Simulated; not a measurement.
# Timings for C5H6B2O: HF and r²SCAN

C5H6B2O (SMILES BC1=C(C=O)BC=C1) has 14 atoms, and is taken here as neutral and with spin multiplicity 1. A run at the r²SCAN-D4/def2-SVP level (142 basis functions) took 2.6 s, on 2 threads of an Intel Xeon Platinum 8488C (Sapphire Rapids). Every run below took under ten seconds.

Neighbour distances include: C–O 1.21 Å, C–C 1.34 to 1.49 Å, B–C 1.54 to 1.58 Å, C–H 1.08 to 1.12 Å. Single points, computed with an electronic-structure code. Each run used 2 threads of an Intel Xeon Platinum 8488C (Sapphire Rapids).

| Method | Basis | Energy (hartree) | HOMO–LUMO gap (eV) | Wall time | Notes |
| --- | --- | --- | --- | --- | --- |
| r²SCAN-D4 | def2-SVP (142 functions) | −318.53936 | 1.64 | 2.6 s | no search from other starts |
| HF | STO-3G (46 functions) | −312.98855 | – | 0.32 s |  |

No ratio is drawn from the two times, since the runs differ in settings.

The r²SCAN-D4/def2-SVP run was launched with `dft run input.yaml --threads 2 --pin off --max-ram 5220MiB --events-out events.jsonl --progress --plain --runs-dir runs`.

Each time is the wall time of a single run on a host shared with other jobs, which makes it rough. The times of the program are those of a development build of December 2026. Unless noted, its times include a search for a lower state from other starts. The results hold for the settings shown, and need not be converged.
